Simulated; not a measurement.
# The cost of calculations on C5H15MoN3

C5H15MoN3 has 24 atoms, and is taken here as neutral and with spin multiplicity 3, which need not be its ground state. A run at the PBE0-D4/def2-TZVP level (378 basis functions) took 8.7 min, on 4 threads of an Arm Neoverse N1.

Neighbour distances include: Mo–N 1.96 Å, Mo–C 1.74 Å, C–C 1.49 to 1.55 Å, N–H 1.02 to 1.03 Å. Single points, run with an electronic-structure code. Settings: def2-TZVP (378 functions); unrestricted; no search from other starts; core potential. Hardware for each run: 4 threads of an Arm Neoverse N1.
- PBE-D4 (started from an earlier run): 87 s; energy −431.68086 hartree
- r²SCAN-D4 (started from an earlier run): 5.0 min; energy −431.93232 hartree
- PBE0-D4: 8.7 min; energy −431.66287 hartree

No ratio to PBE-D4 is drawn for r²SCAN-D4 or PBE0-D4, because of different settings or a start from an earlier run.

The PBE0-D4 run was launched with `dft run in.yaml --threads 4 --pin off --events-out ev --progress --plain --max-ram 6963MiB`.

Times are wall-clock times, each measured once on a host shared with other jobs, which makes it rough. The program was a development build of December 2026, and later builds may differ in speed. The results hold for the settings shown, and need not be converged.
